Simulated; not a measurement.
# Timings for Na3Cl2: PBE and r²SCAN

The system is a crystal of composition Na3Cl2. A relaxation of cell and atoms at the r²SCAN level (5 atoms, 8×8×8 k mesh) finished in 2.6 min, on 2 threads of an Arm Neoverse V1. Every run below took under five minutes.

Starting cell: 5 atoms, space group Cmmm, edges of 10.321, 10.321 and 3.528 Å, angles of 90°, 90° and 160.4°, 25.26 Å³ per atom. Relaxations of cell and atoms, computed with an electronic-structure code. Settings: no spin polarisation.
- PBE (plane waves to 420 eV with PAW; 12×12×12 mesh): 3.6 min on 1 thread of an Arm Neoverse V1; relaxed volume 25.34 Å³/atom, no gap
- r²SCAN (plane waves to 500 eV with PAW; 8×8×8 mesh): 2.6 min on 2 threads of an Arm Neoverse V1; relaxed volume 24.57 Å³/atom, no gap

No cost ratio is given, since the runs differ in hardware and settings.

The r²SCAN run was launched with `dft run input.yaml --threads 2 --pin off --max-ram 5632MiB --backend cpu --events-out ev --progress --plain --runs-dir out`.

Times are wall-clock times, each measured once on a shared host, where other jobs can slow it. The program was a development build of December 2026, and later builds may differ in speed. The results hold for the settings shown, and need not be converged.
